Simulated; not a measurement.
# The cost of calculations on AlNO2

AlNO2 has 4 atoms, and is taken here as neutral and with spin multiplicity 1. A run at the r²SCAN-D4/def2-SVP level (60 basis functions) took 3.9 s, on 1 thread of an AMD EPYC (Zen 3). Every run below took under ten seconds.

Neighbour distances: Al–O 1.57 to 2.17 Å, Al–N 1.88 Å, N–O 1.23 Å. Single points, run with an electronic-structure code. Each one ran with 1 thread of an AMD EPYC (Zen 3).
- r²SCAN-D4 (def2-SVP, 60 functions; no search from other starts): 3.9 s; energy −447.13688 hartree
- HF (STO-3G, 24 functions): 1.0 s; energy −440.27780 hartree

No cost ratio is given, since the runs differ in settings.

The r²SCAN-D4/def2-SVP run was launched with `dft run input.yaml --threads 1 --pin off --max-ram 2610MiB --events-out events.jsonl --progress --plain --runs-dir runs`.

Each time is the wall time of a single run on a host shared with other jobs, which makes it rough. The times of the program are those of a development build of December 2026. Unless noted, its times include a search for a lower state from other starts. Results belong to these settings; their convergence is not shown here.
